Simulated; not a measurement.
What PBE and CCSD(T) cost for Fe3S2

Fe3S2 has 5 atoms, and is taken here as neutral and with spin multiplicity 1. A run at the CCSD(T)/def2-SVP level (129 basis functions) needed 3.2 min, on 4 threads of an AMD EPYC 7B13 (Zen 3), building on an earlier run. Every run below took under five minutes.

Neighbour distances: Fe–Fe 2.24 to 2.88 Å, Fe–S 2.25 to 2.26 Å. Single points, run with an electronic-structure code. Settings: no search from other starts. Each one ran with 4 threads of an AMD EPYC 7B13 (Zen 3).

Method     Basis                      Energy (hartree)  Correlation energy (hartree)  HOMO–LUMO gap (eV)  Dipole (D)  Wall time  Notes
PBE-D4     def2-TZVP (209 functions)  −4586.58913       –                             –                   0.56        7.5 s      started from an earlier run; also forces
B97M-V     def2-TZVP (209 functions)  −4586.44194       –                             0.68                –           48 s       started from an earlier run
r²SCAN-D4  def2-TZVP (209 functions)  −4587.41059       –                             0.13                –           25 s       started from an earlier run
HF         STO-3G (72 functions)      −4532.44013       –                             6.01                –           5.5 s
B3LYP-D4   def2-TZVP (209 functions)  −4587.59469       –                             2.63                –           21 s       started from an earlier run
BHLYP-D4   def2-TZVP (209 functions)  −4587.20599       –                             4.45                –           30 s       started from an earlier run
PBE0-D4    def2-TZVP (209 functions)  −4586.47238       –                             3.29                –           30 s       started from an earlier run
MP2        def2-TZVP (209 functions)  −4583.77051       −1.84023                      –                   –           70 s       25 frozen orbitals; started from an earlier run
CCSD(T)    def2-SVP (129 functions)   −4582.54638       −1.39400                      –                   –           3.2 min    25 frozen orbitals; started from an earlier run

No ratio to PBE-D4/def2-TZVP is drawn for the higher levels, since the runs differ in settings. The T1 diagnostic reaches 0.078, so coupled cluster is less dependable here than usual.

The CCSD(T)/def2-SVP run was launched with:
    dft run in.yaml --threads 4 --pin off --events-out ev --progress --plain --max-ram 4787MiB

Each time is the wall time of a single run on a host shared with other jobs, which makes it rough. The times of the program are those of a development build of December 2026. Results belong to these settings; their convergence is not shown here.
